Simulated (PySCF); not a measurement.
# The cost of calculations on C6H12GeS

C6H12GeS (SMILES C[C](=S)[GeH]1[CH2]CC[CH2]1) has 20 atoms, and is taken here as neutral and with spin multiplicity 1. An NMR calculation at the PBE0/pcSseg-1 level (227 basis functions) finished in 2.2 min in PySCF, on 1 thread of an Intel Xeon at 2.5 GHz. Every run below took under five minutes.

Neighbour distances include: Ge–C 1.97 to 1.98 Å, C–S 1.63 Å, C–C 1.49 to 1.53 Å, Ge–H 1.55 Å. NMR calculations, computed with PySCF 2.14.0 (with in-house routines). Settings: pcSseg-1 (227 functions); density fitting. Each run used 1 thread of an Intel Xeon at 2.5 GHz.

| Method | Mean C shielding (ppm) | Mean H shielding (ppm) | HOMO–LUMO gap (eV) | Wall time | Notes |
| --- | --- | --- | --- | --- | --- |
| B97-2 | 103.4 | 29.24 | 3.66 | 2.1 min |  |
| PBE0 | 101.0 | 29.05 | 4.04 | 2.2 min | continuum solvent, tetrahydrofuran |

No cost ratio is given, since the runs differ in settings.

Times are wall-clock times, each measured once on a shared host, where other jobs can slow it. The results hold for the settings shown, and need not be converged.
